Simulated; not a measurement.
# Ni2O2: results and run times by method

Ni2O2 has 4 atoms, and is taken here with a charge of −1 and with spin multiplicity 2. A run at the PBE0-D4/def2-TZVPD level (176 basis functions) took 40 s, on 4 threads of an Arm Neoverse V2, building on an earlier run.

Neighbour distances: Ni–Ni 2.53 Å, Ni–O 1.65 to 1.78 Å. Single points, run with an electronic-structure code. Settings: def2-TZVPD (176 functions); unrestricted; no search from other starts; started from an earlier run. Hardware for each run: 4 threads of an Arm Neoverse V2.
- PBE-D4 (also forces): 9.0 s; energy −3166.65138 hartree
- r²SCAN-D4: 22 s; energy −3167.14711 hartree
- BHLYP-D4: 56 s; energy −3166.98698 hartree
- PBE0-D4: 40 s; energy −3166.56741 hartree

No ratio to PBE-D4 is drawn for r²SCAN-D4, BHLYP-D4 or PBE0-D4, since the runs differ in settings. The highest filled level lies above zero in at least one run, where the extra charge is then held only by the finite basis. ⟨S²⟩ of the unrestricted determinant reaches 2.51, against 0.75 for a pure spin state.

The PBE0-D4 run was launched with `dft run in.yaml --threads 4 --pin off --events-out ev --progress --plain --max-ram 3916MiB`.

Times are wall-clock times, each measured once on a shared host, where other jobs can slow it. The times of the program are those of a development build of December 2026. Results belong to these settings; their convergence is not shown here.
